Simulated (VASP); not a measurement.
# What PBE and r²SCAN cost for VIr3

The system is a crystal of composition VIr3. A relaxation of cell and atoms at the r²SCAN level (4 atoms, 12×12×12 k mesh) finished in 13 min in VASP, with 1 MPI rank on an AMD EPYC (Zen 5).

Starting cell: 4 atoms, space group Pm-3m, edges of 3.812 Å, angles of 90°, 13.85 Å³ per atom. Relaxations of cell and atoms, run with VASP 6.6.1. Settings: plane waves to 600 eV with PAW (Ir, V_sv); no spin polarisation.

| Method | k mesh | Relaxed volume (Å³/atom) | Gap (eV) | Wall time | Hardware |
| --- | --- | --- | --- | --- | --- |
| PBE | 4×4×4 | 14.11 | none | 30 s | 1 MPI rank, Intel Xeon 6975P-C (Granite Rapids) |
| PBEsol | 12×12×12 | 13.68 | none | 9.3 min | 1 MPI rank, AMD EPYC 7R13 (Zen 3) |
| r²SCAN | 12×12×12 | 13.90 | none | 13 min | 1 MPI rank, AMD EPYC (Zen 5) |

No ratio to PBE is drawn for r²SCAN, since the runs differ in hardware and settings. The cell relaxes to 13.90 Å³ per atom with r²SCAN, against 13.68 with PBEsol. The time of r²SCAN includes a first step with PBE, which took 76 s.

Each step of the r²SCAN run was launched with `mpirun -np 1 vasp_std > vasp.out`.

Times are wall-clock times, each measured once on a shared host, where other jobs can slow it. The results hold for the settings shown, and need not be converged.
